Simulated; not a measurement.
# BSiH2O at 6 levels of theory: results, times and hardware

BSiH2O (SMILES [BH][SiH]=O) has 5 atoms, and is taken here as neutral and with spin multiplicity 2. A run at the CCSD(T)/def2-TZVPP level (132 basis functions) took 32 s, on 2 threads of an Arm Neoverse V1. Every run below took under a minute.

Neighbour distances: Si–O 1.53 Å, B–Si 1.92 Å, Si–H 1.49 Å, B–H 1.18 Å. Single points, computed with an electronic-structure code. Settings: def2-TZVPP (132 functions); unrestricted. Hardware for each run: 2 threads of an Arm Neoverse V1.

| Method | Energy (hartree) | Correlation energy (hartree) | Wall time | Notes |
| --- | --- | --- | --- | --- |
| PBE-D4 | −390.45093 | – | 3.0 s |  |
| r²SCAN-D4 | −390.63857 | – | 7.0 s |  |
| B3LYP-D4 | −390.74991 | – | 3.0 s |  |
| PBE0-D4 | −390.47587 | – | 3.4 s |  |
| ωB97M-V | −390.65754 | – | 19 s |  |
| CCSD(T) | −390.06863 | −0.46250 | 32 s | 7 frozen orbitals |

No ratio to PBE-D4 is drawn for the higher levels, because of different settings or searches for a lower state.

The CCSD(T) run was launched with `dft run in.yaml --threads 2 --pin off --events-out ev --progress --plain --max-ram 4352MiB`.

Each time is the wall time of a single run on a host shared with other jobs, which makes it rough. The program was a development build of December 2026, and later builds may differ in speed. Unless noted, its times include a search for a lower state from other starts. The results hold for the settings shown, and need not be converged.
